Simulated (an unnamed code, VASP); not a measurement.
# What PBEsol and r²SCAN cost for FeRh2

The system is a crystal of composition FeRh2. A run at the r²SCAN level (6 atoms, 8×8×8 k mesh) needed 27 min in VASP, with 1 MPI rank on an Intel Xeon.

Cell: 6 atoms, space group Fd-3m, edges of 6.970 Å, angles of 60°, 39.90 Å³ per atom. Single points, run with VASP 6.6.1. Settings: an 8×8×8 k mesh; no spin polarisation. Each run used 1 MPI rank on an Intel Xeon.

| Method | Basis | Gap (eV) | Pressure (GPa) | Wall time | Notes |
| --- | --- | --- | --- | --- | --- |
| PBEsol+U | PAW (Fe, Rh_pv), 600 eV | none | −0.2 | 9.0 min | U = 2 eV on Rh |
| r²SCAN | PAW (Fe, Rh_pv), 660 eV | none | 0.5 | 27 min |  |

No cost ratio is given, since the runs differ in settings. The time of r²SCAN includes a first step with PBE, which took 9.6 min.

Starting cell: 6 atoms, space group Fd-3m, edges of 6.964 Å, angles of 60°, 39.81 Å³ per atom. Relaxation of cell and atoms, run with the unnamed code. Settings: plane waves to 500 eV with PAW; an 8×8×8 k mesh; no spin polarisation; r²SCAN. Result: relaxed volume 39.90 Å³/atom, no gap.

Each step of the r²SCAN (VASP) run was launched with `mpirun -np 1 vasp_std > vasp.out`.

Each time is the wall time of a single run on a shared host, where other jobs can slow it. Results belong to these settings; their convergence is not shown here.
